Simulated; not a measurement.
CH6AlNSi at 11 levels of theory: results, times and hardware

CH6AlNSi (SMILES [SiH3][N]1[CH2][AlH]1) has 10 atoms, and is taken here as neutral and with spin multiplicity 1. A run at the CCSD(T)/def2-TZVPP level (230 basis functions) needed 1.8 min, on 2 threads of an Arm Neoverse V1.

Neighbour distances include: Si–N 1.71 Å, Al–N 1.74 Å, Al–C 1.90 Å, C–N 1.53 Å. Single points, run with an electronic-structure code. Each run used 2 threads of an Arm Neoverse V1.

Method        Basis                       Energy (hartree)  Correlation energy (hartree)  HOMO–LUMO gap (eV)  Dipole (D)  Wall time  Notes
LDA           def2-TZVPP (230 functions)  −625.35436        –                             3.67                –           2.1 s
revPBE-D4     def2-TZVPP (230 functions)  −628.29196        –                             3.81                –           3.4 s
B97M-V        def2-TZVPP (230 functions)  −628.27824        –                             4.20                –           16 s
r²SCAN-D4     def2-TZVPP (230 functions)  −628.30586        –                             4.32                2.26        8.0 s      also forces
CAM-B3LYP-D4  def2-TZVPP (230 functions)  −628.38470        –                             7.96                –           5.5 s
HSE06-D4      def2-TZVPP (230 functions)  −628.04784        –                             4.97                –           4.9 s
PBE0-D4       def2-TZVPP (230 functions)  −628.06635        –                             5.73                –           4.8 s
B2PLYP        def2-TZVPP (230 functions)  −628.09609        –                             –                   –           8.5 s      12 frozen orbitals
MP2           def2-QZVPP (434 functions)  −627.32960        −0.61952                      –                   –           32 s       12 frozen orbitals
RPA@PBE       def2-TZVPP (230 functions)  −627.64793        −1.01241                      –                   –           9.0 s      12 frozen orbitals
CCSD(T)       def2-TZVPP (230 functions)  −627.33495        −0.64606                      –                   –           1.8 min    12 frozen orbitals

On like hardware and at like settings, B2PLYP/def2-TZVPP took about 4.1 times as long as LDA/def2-TZVPP, RPA@PBE/def2-TZVPP about 4.4 times and CCSD(T)/def2-TZVPP about 53 times. No ratio to LDA/def2-TZVPP is drawn for r²SCAN-D4/def2-TZVPP or MP2/def2-QZVPP, since the runs differ in settings.

The CCSD(T)/def2-TZVPP run was launched with:
    dft run in.yaml --threads 2 --pin off --events-out ev --progress --plain --max-ram 4352MiB

Times are wall-clock times, each measured once on a shared host, where other jobs can slow it. The program was a development build of December 2026, and later builds may differ in speed. Unless noted, its times include a search for a lower state from other starts. The results hold for the settings shown, and need not be converged.
